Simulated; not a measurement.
# Timings for KScTe2: PBE, G₀W₀@PBE and more

The system is a crystal of composition KScTe2. A run at the G₀W₀@PBE level (4 atoms, 4×4×4 k mesh) needed 13 min, on 2 threads of an Arm Neoverse V1.

Cell: 4 atoms, space group R-3m, edges of 8.495 Å, angles of 29.4°, 32.61 Å³ per atom. Single points, run with an electronic-structure code. Settings: no spin polarisation.
- PBE (plane waves to 420 eV with PAW; 8×8×8 mesh; also forces, stress and bands on a path): 9.0 s on 2 threads of an Arm Neoverse V1; gap 0.83 eV, pressure 0.3 GPa, largest force 0.009 eV/Å
- r²SCAN (plane waves to 500 eV with PAW; 6×6×6 mesh; also forces and stress): 8.8 s on 2 threads of an Arm Neoverse V1; gap 1.15 eV, pressure 0.0 GPa, largest force 0.000 eV/Å
- HSE06 (plane waves to 420 eV with PAW; 4×4×4 mesh; also forces, stress, bands on a path and fields on a grid): 1.8 min on 4 threads of an Arm Neoverse V1; gap 1.61 eV, pressure −0.1 GPa, largest force 0.091 eV/Å
- G₀W₀@PBE (plane waves to 420 eV with PAW; 4×4×4 mesh; 389 empty bands; screening to 120 eV; contour deformation): 13 min on 2 threads of an Arm Neoverse V1; gap 2.01 eV

No ratio to PBE is drawn for r²SCAN, HSE06 or G₀W₀@PBE, since the runs differ in hardware or settings. The 2.01 eV of G₀W₀@PBE is a quasiparticle gap; its starting point has 0.80 eV.

Starting cell: 4 atoms, space group R-3m, edges of 8.557 Å, angles of 29.2°, 33.02 Å³ per atom. Relaxations of cell and atoms, run with an electronic-structure code. Settings: a 6×6×6 k mesh; no spin polarisation. Each one ran with 2 threads of an Arm Neoverse V1.
- PBEsol (plane waves to 420 eV with PAW; also fields on a grid): 26 s; relaxed volume 31.36 Å³/atom, gap 0.68 eV
- r²SCAN (plane waves to 500 eV with PAW): 38 s; relaxed volume 32.61 Å³/atom, gap 1.15 eV

No ratio is drawn from the two times, since the runs differ in settings.

The G₀W₀@PBE run was launched with `dft run input.yaml --threads 2 --pin off --max-ram 2211MiB --backend cpu --events-out ev --progress --plain --runs-dir out`.

Each time is the wall time of a single run on a host shared with other jobs, which makes it rough. The times of the program are those of a development build of December 2026. Gaps are read on the k mesh, which can miss the band edges. The results hold for the settings shown, and need not be converged.
